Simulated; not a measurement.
# How long does PBE0 take for CH4N2OSi?

CH4N2OSi has 9 atoms, and is taken here with a charge of −1 and with spin multiplicity 2. A run at the PBE0-D3(BJ)/def2-mTZVPP level (138 basis functions) finished in 7.5 s, on 2 threads of an Arm Neoverse V2.

Neighbour distances include: Si–O 1.74 Å, Si–N 1.68 to 1.76 Å, Si–C 2.05 Å, C–O 1.37 Å. Single point with forces, run with an electronic-structure code. Settings: def2-mTZVPP (138 functions); unrestricted. PBE0-D3(BJ) took 7.5 s on 2 threads of an Arm Neoverse V2. Result: energy −514.43805 hartree.

Another geometry was used too. Neighbour distances include: Si–O 2.17 Å, Si–N 2.10 to 2.20 Å, C–O 1.71 Å, C–N 1.60 Å. No bond of normal length joins CH2N2OSi, H and H, which come within 1.36 Å. The geometry need not be a minimum. Single point, computed with an electronic-structure code. Settings: aug-cc-pVTZ (326 functions); unrestricted. CAM-B3LYP took 69 s on 2 threads of an Arm Neoverse V2. Result: energy −514.44900 hartree.

The PBE0-D3(BJ)/def2-mTZVPP run was launched with `dft run in.yaml --threads 2 --pin off --events-out ev --progress --plain --max-ram 4352MiB`.

Times are wall-clock times, each measured once on a shared host, where other jobs can slow it. The times of the program are those of a development build of December 2026. Unless noted, its times include a search for a lower state from other starts. Results belong to these settings; their convergence is not shown here.
